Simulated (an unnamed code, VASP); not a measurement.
# CuAl: results and run times by method

The system is a crystal of composition CuAl. A relaxation of cell and atoms at the r²SCAN level (6 atoms, 12×12×10 k mesh) finished in 4.0 min in the unnamed code, on 1 thread of an Arm Neoverse V2.

Starting cell: 6 atoms, space group P6/mmm, edges of 5.215, 5.215 and 4.085 Å, angles of 90°, 90° and 120°, 16.03 Å³ per atom. Relaxation of cell and atoms, run with the unnamed code. Settings: plane waves to 500 eV with PAW; a 12×12×10 k mesh; no spin polarisation. r²SCAN took 4.0 min on 1 thread of an Arm Neoverse V2. Result: relaxed volume 16.02 Å³/atom, no gap.

Starting cell: 2 atoms, space group P6/mmm, edges of 2.889, 2.889 and 4.795 Å, angles of 90°, 90° and 120°, 17.33 Å³ per atom. Relaxation of cell and atoms, run with VASP 6.6.1. Settings: plane waves to 600 eV with PAW (Al, Cu); a 6×6×4 k mesh; no spin polarisation; PBE. Result: relaxed volume 15.44 Å³/atom, no gap.

The r²SCAN run was launched with `dft run input.yaml --threads 1 --pin off --max-ram 2560MiB --backend cpu --events-out ev --progress --plain --runs-dir out`.

Each time is the wall time of a single run on a shared host, where other jobs can slow it. The times of the unnamed code are those of a development build of December 2026. The results hold for the settings shown, and need not be converged.
